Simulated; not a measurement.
# Timings for B2SiNH4F: PBEsol and PBE0-DH

B2SiNH4F has 9 atoms, and is taken here with a charge of +1 and with spin multiplicity 2. A run at the PBE0-DH/aug-cc-pVTZ level (326 basis functions) took 59 s, on 2 threads of an AMD EPYC 7R43 (Zen 3). Every run below took under five minutes.

Neighbour distances include: B–Si 1.93 to 2.21 Å, B–F 1.33 Å, B–N 1.37 Å, B–B 1.59 Å. Single points, run with an electronic-structure code. Each one ran with 2 threads of an AMD EPYC 7R43 (Zen 3).

| Method | Basis | Energy (hartree) | Wall time | Notes |
| --- | --- | --- | --- | --- |
| PBEsol-D3(BJ)-ATM | aug-cc-pVDZ (155 functions) | −494.22902 | 8.5 s | restricted open-shell; also forces |
| PBE0-DH | aug-cc-pVTZ (326 functions) | −495.61295 | 59 s | 9 frozen orbitals; unrestricted; density fitting |

No ratio is drawn from the two times, since the runs differ in settings.

The PBE0-DH/aug-cc-pVTZ run was launched with `dft run in.yaml --threads 2 --pin off --events-out ev --progress --plain --max-ram 4352MiB`.

Times are wall-clock times, each measured once on a host shared with other jobs, which makes it rough. The program was a development build of December 2026, and later builds may differ in speed. Unless noted, its times include a search for a lower state from other starts. The results hold for the settings shown, and need not be converged.
